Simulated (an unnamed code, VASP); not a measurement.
Na2TlCl3 at 2 levels of theory: results, times and hardware

The system is a crystal of composition Na2TlCl3. A relaxation of cell and atoms at the r²SCAN+rVV10 level (6 atoms, 6×6×4 k mesh) needed 73 min in VASP, with 1 MPI rank on an Intel Xeon.

Starting cell: 6 atoms, space group P-4m2, edges of 4.143, 4.143 and 9.136 Å, angles of 90°, 26.13 Å³ per atom. Relaxation of cell and atoms, computed with VASP 6.6.1. Settings: plane waves to 550 eV with PAW (Cl, Na_pv, Tl_d); a 6×6×4 k mesh; no spin polarisation. r²SCAN+rVV10 took 73 min with 1 MPI rank on an Intel Xeon. Result: relaxed volume 25.66 Å³/atom, gap 2.66 eV.

The time of r²SCAN+rVV10 includes a first relaxation with PBE, which took 14 min.

Starting cell: 6 atoms, space group P-4m2, edges of 4.163, 4.163 and 9.131 Å, angles of 90°, 26.37 Å³ per atom. Relaxation of cell and atoms, run with the unnamed code. Settings: plane waves to 420 eV with PAW; a 6×6×2 k mesh; no spin polarisation; PBEsol. Result: relaxed volume 26.13 Å³/atom, gap 2.18 eV.

Each step of the r²SCAN+rVV10 run was launched with:
    mpirun -np 1 vasp_std > vasp.out

Times are wall-clock times, each measured once on a shared host, where other jobs can slow it. The unnamed code was a development build of December 2026. Gaps are read on the k mesh, which can miss the band edges. Results belong to these settings; their convergence is not shown here.
